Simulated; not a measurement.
# How long does CCSD(T) take for GeH3O2F?

GeH3O2F has 7 atoms, and is taken here with a charge of +1 and with spin multiplicity 2. A run at the CCSD(T)/def2-SVP level (89 basis functions) took 73 s, on 1 thread of an Arm Neoverse V2. Every run below took under five minutes.

Neighbour distances: Ge–F 1.70 Å, Ge–O 1.82 Å, Ge–H 1.51 Å, O–H 0.98 Å. Single points, computed with an electronic-structure code. Settings: def2-SVP (89 functions); unrestricted. Hardware for each run: 1 thread of an Arm Neoverse V2.

| Method | Energy (hartree) | Correlation energy (hartree) | Wall time | Notes |
| --- | --- | --- | --- | --- |
| PBE | −2327.76716 | – | 5.7 s |  |
| r²SCAN | −2328.20797 | – | 8.4 s |  |
| HF | −2325.50975 | – | 9.6 s |  |
| B3LYP | −2328.36557 | – | 4.8 s |  |
| PBE0-D4 | −2327.80758 | – | 5.7 s |  |
| ωB97M-V | −2328.12649 | – | 28 s |  |
| MP2 | −2326.26168 | −0.75193 | 11 s | 12 frozen orbitals |
| CCSD(T) | −2326.30905 | −0.79930 | 73 s | 12 frozen orbitals |

No ratio to PBE is drawn for the higher levels, because of different settings or searches for a lower state. MP2 gives 94 % of the correlation energy of CCSD(T). The T1 diagnostic reaches 0.054, so coupled cluster is less dependable here than usual.

The CCSD(T) run was launched with `dft run run.yaml --threads 1 --pin off --max-ram 3480MiB --events-out events.jsonl --progress --plain --runs-dir runs`.

Times are wall-clock times, each measured once on a host shared with other jobs, which makes it rough. The program was a development build of December 2026, and later builds may differ in speed. Unless noted, its times include a search for a lower state from other starts. The results hold for the settings shown, and need not be converged.
